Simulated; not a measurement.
The cost of calculations on Si24SbO46

The system is a supercell of composition Si24SbO46. A run at the HSE06 level (71 atoms, 1×1×1 shifted k mesh) finished in 80 s, on one NVIDIA H100 GPU and 2 threads of an AMD EPYC 7R13 (Zen 3). Every run below took under five minutes.

Cell: 71 atoms, edges of 9.902, 9.902 and 10.886 Å, angles of 90°, 90° and 120°, 13.02 Å³ per atom. Single points with forces, populations and analysis of states, computed with an electronic-structure code. Settings: a 1×1×1 shifted k mesh; spin-polarised; symmetry off.

Method  Basis        Gap (eV)  Largest force (eV/Å)  Net moment (μB)  Wall time  Hardware                                            Notes
PBE     PAW, 420 eV  0.93      0.120                 1.00             11 s       1 × NVIDIA H100 + 4 threads, AMD EPYC 7R13 (Zen 3)
r²SCAN  PAW, 500 eV  1.48      0.304                 1.00             16 s       1 × NVIDIA H100 + 4 threads, AMD EPYC 7R13 (Zen 3)
HSE06   PAW, 420 eV  2.05      0.408                 1.00             80 s       1 × NVIDIA H100 + 2 threads, AMD EPYC 7R13 (Zen 3)  also fields on a grid

No ratio to PBE is drawn for r²SCAN or HSE06, since the runs differ in hardware or settings. From PBE to HSE06 the gap goes from 0.93 to 2.05 eV.

The HSE06 run was launched with:
    dft run in.yaml --threads 2 --pin off --max-ram 20900MiB --runs-dir r --events-out ev --progress --plain --backend cuda --devices 0, --max-vram 18GiB

Times are wall-clock times, each measured once on a host shared with other jobs, which makes it rough. Other jobs may have used the GPU too. The program was a development build of December 2026, and later builds may differ in speed. With spin, its times can include a search for a lower state. Gaps lie between the cell's highest filled and lowest empty level on the k mesh. The 1×1×1 mesh is coarse, and a denser one would cost more. The results hold for the settings shown, and need not be converged.
